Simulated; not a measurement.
# ScGaAs2 at 2 levels of theory: results, times and hardware

The system is a crystal of composition ScGaAs2. A relaxation of cell and atoms at the r²SCAN level (4 atoms, 6×6×6 k mesh) finished in 87 s, on 1 thread of an Intel Xeon 6975P-C (Granite Rapids). Every run below took under five minutes.

Starting cell: 4 atoms, space group P-4m2, edges of 4.307, 4.307 and 6.142 Å, angles of 90°, 28.48 Å³ per atom. Relaxation of cell and atoms, run with an electronic-structure code. Settings: plane waves to 500 eV with PAW; a 6×6×6 k mesh; no spin polarisation. r²SCAN took 87 s on 1 thread of an Intel Xeon 6975P-C (Granite Rapids). Result: relaxed volume 25.69 Å³/atom, gap 0.70 eV.

Starting cell: 4 atoms, space group P-4m2, edges of 4.365, 4.365 and 6.222 Å, angles of 90°, 29.64 Å³ per atom. Relaxation of cell and atoms, computed with an electronic-structure code. Settings: plane waves to 420 eV with PAW; an 8×8×6 k mesh; no spin polarisation. PBE took 63 s on 1 thread of an Intel Xeon 6975P-C (Granite Rapids). Result: relaxed volume 26.39 Å³/atom, gap 0.43 eV.

The r²SCAN run was launched with `dft run input.yaml --threads 1 --pin off --max-ram 2560MiB --backend cpu --events-out ev --progress --plain --runs-dir out`.

Each time is the wall time of a single run on a shared host, where other jobs can slow it. The program was a development build of December 2026, and later builds may differ in speed. Gaps are read on the k mesh, which can miss the band edges. Results belong to these settings; their convergence is not shown here.
